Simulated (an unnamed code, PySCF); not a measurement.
# C3H9Si: results and run times by method

C3H9Si (SMILES CC(C)[SiH2]) has 13 atoms, and is taken here as neutral and with spin multiplicity 2.

Neighbour distances: Si–C 1.91 Å, C–C 1.53 Å, Si–H 1.46 Å, C–H 1.09 to 1.10 Å. Single points, run with the unnamed code. Settings: unrestricted. Hardware for each run: 2 threads of an Arm Neoverse V2.
- r²SCAN-D4 (def2-SVP, 105 functions; no search from other starts): 3.3 s; energy −408.89131 hartree
- HF (STO-3G, 33 functions): 0.16 s; energy −403.02085 hartree

No ratio is drawn from the two times, since the runs differ in settings.

Another geometry was used too. Neighbour distances: Si–C 1.90 Å, C–C 1.53 Å, Si–H 1.50 Å, C–H 1.10 to 1.11 Å. Single point, computed with PySCF 2.14.0 (with in-house routines). Settings: def2-TZVP (184 functions); unrestricted; density fitting. M06-2X result: energy −409.13634 hartree, dipole 0.86 D.

The r²SCAN-D4/def2-SVP run was launched with `dft run input.yaml --threads 2 --pin off --max-ram 4350MiB --events-out events.jsonl --progress --plain --runs-dir runs`.

Each time is the wall time of a single run on a shared host, where other jobs can slow it. The times of the unnamed code are those of a development build of December 2026. Unless noted, its times include a search for a lower state from other starts. Results belong to these settings; their convergence is not shown here.
